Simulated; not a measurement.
# C6H9ClF: results and run times by method

C6H9ClF (SMILES CC1(F)C[CH+]C(Cl)C1) has 17 atoms, and is taken here with a charge of +1 and with spin multiplicity 1. A run at the r²SCAN-D4/def2-SVP level (161 basis functions) took 2.7 s, on 4 threads of an Arm Neoverse V1. Every run below took under ten seconds.

Neighbour distances: C–Cl 1.78 Å, C–F 1.39 Å, C–C 1.43 to 1.55 Å, C–H 1.08 to 1.12 Å. Single points, run with an electronic-structure code. Each one ran with 4 threads of an Arm Neoverse V1.
- r²SCAN-D4 (def2-SVP, 161 functions; no search from other starts): 2.7 s; energy −793.16237 hartree
- HF (STO-3G, 53 functions): 0.28 s; energy −782.04040 hartree

No ratio is drawn from the two times, since the runs differ in settings.

The r²SCAN-D4/def2-SVP run was launched with `dft run input.yaml --threads 4 --pin off --max-ram 7830MiB --events-out events.jsonl --progress --plain --runs-dir runs`.

Each time is the wall time of a single run on a shared host, where other jobs can slow it. The program was a development build of December 2026, and later builds may differ in speed. Unless noted, its times include a search for a lower state from other starts. Results belong to these settings; their convergence is not shown here.
